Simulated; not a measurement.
# How long does CCSD(T) take for C4H3FN2O?

C4H3FN2O (SMILES O=Cc1cnc(F)[nH]1) has 11 atoms, and is taken here as neutral and with spin multiplicity 1. A run at the CCSD(T)/def2-SVP level (127 basis functions) needed 74 s, on 2 threads of an Arm Neoverse N1.

Neighbour distances include: C–F 1.31 Å, C–O 1.22 Å, C–N 1.31 to 1.39 Å, C–C 1.39 to 1.45 Å. Single points, run with an electronic-structure code. Hardware for each run: 2 threads of an Arm Neoverse N1.

| Method | Basis | Energy (hartree) | Correlation energy (hartree) | HOMO–LUMO gap (eV) | Dipole (D) | Wall time | Notes |
| --- | --- | --- | --- | --- | --- | --- | --- |
| PBE0 | def2-SVPD (190 functions) | −438.02269 | – | 5.50 | 0.38 | 14 s | also forces |
| MP2 | def2-TZVPP (290 functions) | −438.06401 | −1.48753 | – | – | 24 s | 8 frozen orbitals |
| CCSD(T) | def2-SVP (127 functions) | −437.32657 | −1.26295 | – | – | 74 s | 8 frozen orbitals |

No ratio to PBE0/def2-SVPD is drawn for MP2/def2-TZVPP or CCSD(T)/def2-SVP, since the runs differ in settings.

Another geometry was used too. Neighbour distances include: C–F 1.32 Å, C–O 1.20 Å, C–N 1.30 to 1.38 Å, C–C 1.38 to 1.45 Å. Single point, computed with an electronic-structure code. Settings: def2-SVP (127 functions); no search from other starts. r²SCAN-D4 took 4.8 s on 2 threads of an Arm Neoverse N1. Result: energy −438.23454 hartree.

The CCSD(T)/def2-SVP run was launched with `dft run input.yaml --threads 2 --pin off --max-ram 4350MiB --events-out events.jsonl --progress --plain --runs-dir runs`.

Each time is the wall time of a single run on a shared host, where other jobs can slow it. The program was a development build of December 2026, and later builds may differ in speed. Unless noted, its times include a search for a lower state from other starts. Results belong to these settings; their convergence is not shown here.
